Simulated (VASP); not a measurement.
# Sm: results and run times by method

The system is a periodic cell of composition Sm. A run at the r²SCAN level (1 atom, 6×6×6 k mesh) took 20 min in VASP, with 1 MPI rank on an AMD EPYC 7R13 (Zen 3).

Cell: 1 atom, edges of 3.628 Å, angles of 119.9°, 119.9° and 90.2°, 33.83 Å³ per atom. Single points with populations, run with VASP 6.6.1. Settings: spin-polarised.
- PBE (plane waves to 900 eV with PAW (Sm); 19×19×19 mesh): 28 min with 1 MPI rank on an Intel Xeon Platinum 8559C (Emerald Rapids); no gap, pressure 3.0 GPa, net moment 6.51 μB
- r²SCAN (plane waves to 800 eV with PAW (Sm); 6×6×6 mesh): 20 min with 1 MPI rank on an AMD EPYC 7R13 (Zen 3); no gap, pressure 3.0 GPa, net moment 7.00 μB

No cost ratio is given, since the runs differ in hardware and settings. The time of r²SCAN includes a first step with PBE, which took 4.6 min. A busy host probably lengthened the run of r²SCAN.

Each step of the r²SCAN run was launched with `mpirun -np 1 vasp_std > vasp.out`.

Each time is the wall time of a single run on a shared host, where other jobs can slow it. Some runs may not have reached the lowest state. The results hold for the settings shown, and need not be converged.
